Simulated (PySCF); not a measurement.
# How long does PBE0 take for C5H8F?

C5H8F (SMILES C[CH+]C(C)=CF) has 14 atoms, and is taken here with a charge of +1 and with spin multiplicity 1. An NMR calculation at the PBE0/def2-SVPD level (187 basis functions) finished in 14 s in PySCF, on 1 thread of an Arm Neoverse V2.

Neighbour distances: C–F 1.30 Å, C–C 1.37 to 1.50 Å, C–H 1.08 to 1.10 Å. NMR calculations, computed with PySCF 2.14.0 (with in-house routines). Settings: density fitting. Each run used 1 thread of an Arm Neoverse V2.
- CAM-B3LYP (pcSseg-1, 142 functions): 12 s; mean C shielding 51.1 ppm, mean H shielding 26.82 ppm, HOMO–LUMO gap 6.93 eV
- PBE0 (def2-SVPD, 187 functions): 14 s; mean C shielding 71.3 ppm, mean H shielding 26.97 ppm, HOMO–LUMO gap 4.56 eV

No cost ratio is given, since the runs differ in settings.

Each time is the wall time of a single run on a shared host, where other jobs can slow it. The results hold for the settings shown, and need not be converged.
